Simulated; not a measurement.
TlBiSe2 at 5 levels of theory: results, times and hardware

The system is a crystal of composition TlBiSe2. A run at the HSE06 level (4 atoms, 4×4×4 k mesh) finished in 2.1 min, on 2 threads of an Arm Neoverse V2. Every run below took under five minutes.

Cell: 4 atoms, space group P4/mmm, edges of 4.310, 4.310 and 6.082 Å, angles of 90°, 28.24 Å³ per atom. Single points with forces and stress, computed with an electronic-structure code. Settings: no spin polarisation. Each run used 2 threads of an Arm Neoverse V2.

Method  Basis        k mesh  Gap (eV)  Pressure (GPa)  Wall time  Notes
PBE     PAW, 420 eV  6×6×4   none      1.1             6.0 s      also bands on a path
r²SCAN  PAW, 500 eV  6×6×4   none      0.0             8.5 s      also bands on a path
HSE06   PAW, 420 eV  4×4×4   none      −0.6            2.1 min    also bands on a path
PBE0    PAW, 420 eV  4×4×4   none      −0.6            1.9 min

No ratio to PBE is drawn for r²SCAN, HSE06 or PBE0, since the runs differ in settings.

The starting cell is the same as above. Relaxation of cell and atoms, run with an electronic-structure code. Settings: plane waves to 420 eV with PAW; a 4×4×4 k mesh; no spin polarisation. HSE06 took 4.0 min on 2 threads of an Arm Neoverse V2. Result: relaxed volume 27.86 Å³/atom, no gap.

Starting cell: 4 atoms, space group P4/mmm, edges of 4.344, 4.344 and 6.124 Å, angles of 90°, 28.88 Å³ per atom. Relaxations of cell and atoms, computed with an electronic-structure code. Settings: a 6×6×4 k mesh; no spin polarisation. Each one ran with 2 threads of an Arm Neoverse V2.

Method  Basis        Relaxed volume (Å³/atom)  Gap (eV)  Wall time  Notes
LDA     PAW, 420 eV  26.50                     none      17 s       also fields on a grid
r²SCAN  PAW, 500 eV  28.24                     none      24 s

No cost ratio is given, since the runs differ in settings.

The HSE06 (single point) run was launched with:
    dft run input.yaml --threads 2 --pin off --max-ram 2211MiB --backend cpu --events-out ev --progress --plain --runs-dir out

Each time is the wall time of a single run on a shared host, where other jobs can slow it. The program was a development build of December 2026, and later builds may differ in speed. The results hold for the settings shown, and need not be converged.
